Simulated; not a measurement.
# GaSi2NH7F: results and run times by method

GaSi2NH7F has 12 atoms, and is taken here with a charge of −1 and with spin multiplicity 2. A run at the RPA@PBE0/cc-pVTZ level (269 basis functions) needed 53 s, on 4 threads of an Arm Neoverse V2. Every run below took under a minute.

Neighbour distances include: Ga–Si 2.43 Å, Ga–F 1.79 Å, Ga–N 2.17 Å, Si–Si 2.34 Å. Single point, run with an electronic-structure code. Settings: cc-pVTZ (269 functions); restricted open-shell; density fitting. RPA@PBE0 (21 frozen orbitals) took 53 s on 4 threads of an Arm Neoverse V2. Result: energy −2660.56888 hartree, correlation energy −1.39516 hartree.

Another geometry was used too. Neighbour distances include: Ga–Si 2.34 Å, Ga–F 1.81 Å, Ga–N 2.15 Å, Si–Si 2.30 Å. The geometry need not be a minimum. Single point, computed with an electronic-structure code. Settings: 6-31G* (110 functions); unrestricted. r²SCANh-D4 took 13 s on 4 threads of an Arm Neoverse V2. Result: energy −2662.21312 hartree.

The RPA@PBE0/cc-pVTZ run was launched with `dft run in.yaml --threads 4 --pin off --events-out ev --progress --plain --max-ram 10444MiB`.

Times are wall-clock times, each measured once on a shared host, where other jobs can slow it. The times of the program are those of a development build of December 2026. Unless noted, its times include a search for a lower state from other starts. The results hold for the settings shown, and need not be converged.
